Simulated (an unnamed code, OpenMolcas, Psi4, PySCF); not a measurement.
Timings for C2H2O: PBE, CCSD(T) and more

C2H2O has 5 atoms, and is taken here with a charge of +1 and with spin multiplicity 2. A run at the CCSD(T)/aug-cc-pVDZ level (87 basis functions) took 36 s in the unnamed code, on 1 thread of an Arm Neoverse V1.

Neighbour distances: C–O 1.48 Å, C–C 1.26 Å, C–H 1.07 Å. Single points, run with the unnamed code. Settings: unrestricted. Each run used 1 thread of an Arm Neoverse V1.

Method    Basis                       Energy (hartree)  Correlation energy (hartree)  Wall time  Notes
PBE       aug-cc-pVDZ (87 functions)  −152.00651        –                             5.7 s
revPBE    aug-cc-pVDZ (87 functions)  −152.14825        –                             5.7 s
r²SCAN    aug-cc-pVDZ (87 functions)  −152.09499        –                             12 s
HF        aug-cc-pVDZ (87 functions)  −151.33213        –                             2.1 s
B3LYP     aug-cc-pVDZ (87 functions)  −152.17515        –                             6.9 s
HSE06     aug-cc-pVDZ (87 functions)  −151.99590        –                             8.1 s
PBE0      aug-cc-pVDZ (87 functions)  −152.00315        –                             7.2 s
PBE-QIDH  aug-cc-pVDZ (87 functions)  −151.94192        –                             8.7 s      3 frozen orbitals
MP2       aug-cc-pVDZ (87 functions)  −151.75204        −0.41992                      2.2 s      3 frozen orbitals
RPA@PBE   aug-cc-pVDZ (87 functions)  −151.97714        −0.67717                      8.1 s      3 frozen orbitals
CCSD(T)   aug-cc-pVDZ (87 functions)  −151.79549        −0.46336                      36 s       3 frozen orbitals
CCSDT     STO-3G (17 functions)       −149.63249        −0.20759                      1.1 s      3 frozen orbitals
CCSDT(Q)  STO-3G (17 functions)       −149.63339        −0.20850                      1.6 s      3 frozen orbitals
CCSDTQ    STO-3G (17 functions)       −149.63350        −0.20860                      66 s       3 frozen orbitals
full CI   STO-3G (17 functions)       −149.63360        –                             2.6 min    3 frozen orbitals

No ratio to PBE/aug-cc-pVDZ is drawn for the higher levels, because of different settings or searches for a lower state. MP2/aug-cc-pVDZ gives 91 % of the correlation energy of CCSD(T)/aug-cc-pVDZ.

The geometry is the same as above. Single points, run with Psi4 1.11. Settings: aug-cc-pVDZ (87 functions); unrestricted. Hardware for each run: 1 thread of an Intel Xeon at 2.5 GHz (Skylake/Cascade Lake).

Method   Energy (hartree)  Correlation energy (hartree)  Notes
PBE      −152.00651        –
r²SCAN   −152.09499        –
HF       −151.33213        –
HSE06    −152.01634        –                             also forces
B2PLYP   −152.03632        –                             3 frozen orbitals; density fitting for correlation
MP2      −151.75204        −0.41992                      3 frozen orbitals
MP3      −151.76588        −0.43376                      3 frozen orbitals
CCSD(T)  −151.79549        −0.46336                      3 frozen orbitals

MP2 gives 91 % of the correlation energy of CCSD(T).

The geometry is the same as above. Single points, run with PySCF 2.14.0. Settings: unrestricted.

Method   Basis                        Energy (hartree)  Correlation energy (hartree)  Hardware                   Notes
PBE      aug-cc-pVDZ (87 functions)   −152.00651        –                             1 thread, Arm Neoverse V1
r²SCAN   aug-cc-pVDZ (87 functions)   −152.09499        –                             1 thread, Arm Neoverse V1
B3LYP    aug-cc-pVDZ (87 functions)   −152.17515        –                             1 thread, Arm Neoverse V1
B2PLYP   aug-cc-pVDZ (87 functions)   −152.03631        –                             1 thread, Arm Neoverse V2  3 frozen orbitals
MP2      cc-pV(T+d)Z (118 functions)  −151.87164        −0.50103                      1 thread, Arm Neoverse V1  3 frozen orbitals
CCSD(T)  aug-cc-pVDZ (87 functions)   −151.79549        −0.46336                      1 thread, Arm Neoverse V1  3 frozen orbitals

The geometry is the same as above. Single points, run with OpenMolcas 26.06. Settings: aug-cc-pVDZ (87 functions). Hardware for each run: 1 thread of an Arm Neoverse V1.

Method   Energy (hartree)  Notes
PBE      −152.00651        unrestricted
r²SCAN   −152.09498        unrestricted
HF       −151.33213        unrestricted
B3LYP    −152.17515        unrestricted
CCSD(T)  −151.79548        3 frozen orbitals; restricted open-shell

The CCSD(T)/aug-cc-pVDZ (unnamed code) run was launched with:
    dft run run.yaml --threads 1 --pin off --max-ram 3480MiB --events-out events.jsonl --progress --plain --runs-dir runs

Each time is the wall time of a single run on a shared host, where other jobs can slow it. The times of the unnamed code are those of a development build of December 2026. Unless noted, its times include a search for a lower state from other starts. The results hold for the settings shown, and need not be converged.
